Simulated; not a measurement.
# How long does r²SCAN take for C4H7BO2?

C4H7BO2 (SMILES CC#CB(O)OC) has 14 atoms, and is taken here as neutral and with spin multiplicity 1. A run at the r²SCAN-D4/def2-SVP level (133 basis functions) took 1.5 s, on 4 threads of an Arm Neoverse V1. Every run below took under ten seconds.

Neighbour distances include: C–O 1.40 Å, B–O 1.36 Å, C–C 1.20 to 1.45 Å, B–C 1.53 Å. Single points, run with an electronic-structure code. Each one ran with 4 threads of an Arm Neoverse V1.

| Method | Basis | Energy (hartree) | Wall time | Notes |
| --- | --- | --- | --- | --- |
| r²SCAN-D4 | def2-SVP (133 functions) | −331.54387 | 1.5 s | no search from other starts |
| HF | STO-3G (42 functions) | −325.79693 | 0.16 s |  |

No cost ratio is given, since the runs differ in settings.

The r²SCAN-D4/def2-SVP run was launched with `dft run input.yaml --threads 4 --pin off --max-ram 7830MiB --events-out events.jsonl --progress --plain --runs-dir runs`.

Each time is the wall time of a single run on a shared host, where other jobs can slow it. The times of the program are those of a development build of December 2026. Unless noted, its times include a search for a lower state from other starts. The results hold for the settings shown, and need not be converged.
